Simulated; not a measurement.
Timings for Au2Si3: PBE, CCSD(T) and more

Au2Si3 has 5 atoms, and is taken here with a charge of −1 and with spin multiplicity 2. A run at the CCSD(T)/def2-SVPD level (142 basis functions) finished in 77 s, on 4 threads of an Intel Xeon 6975P-C (Granite Rapids), building on an earlier run. Every run below took under five minutes.

Neighbour distances: Au–Si 2.40 to 2.56 Å, Si–Si 2.32 to 2.38 Å. Single points, computed with an electronic-structure code. Settings: unrestricted; no search from other starts; core potential; started from an earlier run. Each run used 4 threads of an Intel Xeon 6975P-C (Granite Rapids).

Method     Basis                       Energy (hartree)  Correlation energy (hartree)  Wall time  Notes
PBE-D4     def2-TZVPD (215 functions)  −1139.76252       –                             4.8 s      also forces
r²SCAN-D4  def2-TZVPD (215 functions)  −1140.12954       –                             10 s
B3LYP-D4   def2-TZVPD (215 functions)  −1140.24158       –                             10 s
HSE06-D4   def2-TZVPD (215 functions)  −1139.69750       –                             9.5 s
PBE0-D4    def2-TZVPD (215 functions)  −1139.71521       –                             9.0 s
MP2        def2-TZVPD (215 functions)  −1137.69273       −1.29830                      8.5 s      15 frozen orbitals
CCSD(T)    def2-SVPD (142 functions)   −1137.18103       −1.09591                      77 s       15 frozen orbitals

No ratio to PBE-D4/def2-TZVPD is drawn for the higher levels, since the runs differ in settings. ⟨S²⟩ of the unrestricted determinant reaches 0.92, against 0.75 for a pure spin state.

The CCSD(T)/def2-SVPD run was launched with:
    dft run in.yaml --threads 4 --pin off --events-out ev --progress --plain --max-ram 4787MiB

Times are wall-clock times, each measured once on a shared host, where other jobs can slow it. The program was a development build of December 2026, and later builds may differ in speed. The results hold for the settings shown, and need not be converged.
